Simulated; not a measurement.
# B8H5: results and run times by method

B8H5 has 13 atoms, and is taken here as neutral and with spin multiplicity 2. A run at the PBE0-D4/def2-TZVP level (278 basis functions) needed 9.5 s, on 4 threads of an Arm Neoverse V2.

Neighbour distances: B–B 1.69 to 1.94 Å, B–H 1.20 to 1.21 Å. Single points, computed with an electronic-structure code. Settings: def2-TZVP (278 functions); unrestricted; no search from other starts. Each run used 4 threads of an Arm Neoverse V2.
- PBE-D4 (started from an earlier run): 5.5 s; energy −201.45950 hartree
- r²SCAN-D4 (started from an earlier run): 12 s; energy −201.64572 hartree
- PBE0-D4: 9.5 s; energy −201.50085 hartree

No ratio to PBE-D4 is drawn for r²SCAN-D4 or PBE0-D4, because of different settings or a start from an earlier run.

The PBE0-D4 run was launched with `dft run in.yaml --threads 4 --pin off --events-out ev --progress --plain --max-ram 4787MiB`.

Times are wall-clock times, each measured once on a host shared with other jobs, which makes it rough. The times of the program are those of a development build of December 2026. The results hold for the settings shown, and need not be converged.
